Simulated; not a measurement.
# The cost of calculations on C3H6F2O2S

C3H6F2O2S (SMILES CS(=O)(=O)C(F)CF) has 14 atoms, and is taken here as neutral and with spin multiplicity 1. A run at the r²SCAN-D4/def2-SVP level (146 basis functions) took 1.5 s, on 4 threads of an Arm Neoverse V2. Every run below took under ten seconds.

Neighbour distances include: S–O 1.43 Å, C–S 1.81 to 1.86 Å, C–F 1.37 Å, C–C 1.51 Å. Single points, run with an electronic-structure code. Hardware for each run: 4 threads of an Arm Neoverse V2.

| Method | Basis | Energy (hartree) | Wall time | Notes |
| --- | --- | --- | --- | --- |
| r²SCAN-D4 | def2-SVP (146 functions) | −865.43516 | 1.5 s | no search from other starts |
| HF | STO-3G (50 functions) | −852.23175 | 0.16 s |  |

No ratio is drawn from the two times, since the runs differ in settings.

The r²SCAN-D4/def2-SVP run was launched with `dft run input.yaml --threads 4 --pin off --max-ram 7830MiB --events-out events.jsonl --progress --plain --runs-dir runs`.

Each time is the wall time of a single run on a shared host, where other jobs can slow it. The program was a development build of December 2026, and later builds may differ in speed. Unless noted, its times include a search for a lower state from other starts. Results belong to these settings; their convergence is not shown here.
